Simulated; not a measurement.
# Timings for In4SbAs3: PBE, r²SCAN and more

The system is a periodic cell of composition In4SbAs3. A relaxation of cell and atoms at the r²SCAN level (16 atoms, 4×4×4 k mesh) took 2.5 min, on 8 threads of an Intel Xeon 6975P-C (Granite Rapids). Every run below took under five minutes.

Starting cell: 16 atoms, space group P1, edges of 7.548, 7.548 and 8.716 Å, angles of 90°, 106.8° and 99.6°, 29.26 Å³ per atom. Relaxations of cell and atoms, run with an electronic-structure code. Settings: a 4×4×4 k mesh; no spin polarisation.
- PBE (plane waves to 420 eV with PAW (an earlier set)): 1.9 min on 8 threads of an Intel Xeon Platinum 8559C (Emerald Rapids); relaxed volume 31.24 Å³/atom, no gap
- PBEsol (plane waves to 420 eV with PAW (an earlier set)): 1.9 min on 8 threads of an Intel Xeon Platinum 8559C (Emerald Rapids); relaxed volume 29.71 Å³/atom, no gap
- r²SCAN (plane waves to 500 eV with PAW (an earlier set)): 2.5 min on 8 threads of an Intel Xeon 6975P-C (Granite Rapids); relaxed volume 30.07 Å³/atom, no gap

No ratio to PBE is drawn for r²SCAN, since the runs differ in hardware and settings.

The r²SCAN run was launched with `dft run input.yaml --threads 8 --pin off --max-ram 22528MiB --backend cpu --events-out ev --progress --plain --runs-dir out`.

Times are wall-clock times, each measured once on a shared host, where other jobs can slow it. The times of the program are those of a development build of December 2026. The results hold for the settings shown, and need not be converged.
